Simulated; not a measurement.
# What PBE and PBE0 cost for RuAl2

RuAl2 has 3 atoms, and is taken here as neutral and with spin multiplicity 3, which need not be its ground state. A run at the PBE0-D4/def2-TZVPD level (126 basis functions) finished in 14 s, on 4 threads of an Arm Neoverse V1. Every run below took under a minute.

Neighbour distances: Ru–Al 2.28 Å, Al–Al 2.80 Å. Single points, run with an electronic-structure code. Settings: def2-TZVPD (126 functions); unrestricted; no search from other starts; core potential. Hardware for each run: 4 threads of an Arm Neoverse V1.
- PBE-D4 (started from an earlier run): 3.8 s; energy −579.51178 hartree
- r²SCAN-D4 (started from an earlier run): 10 s; energy −579.71990 hartree
- PBE0-D4: 14 s; energy −579.49256 hartree

No ratio to PBE-D4 is drawn for r²SCAN-D4 or PBE0-D4, because of different settings or a start from an earlier run.

The PBE0-D4 run was launched with `dft run in.yaml --threads 4 --pin off --events-out ev --progress --plain --max-ram 3916MiB`.

Times are wall-clock times, each measured once on a shared host, where other jobs can slow it. The times of the program are those of a development build of December 2026. The results hold for the settings shown, and need not be converged.
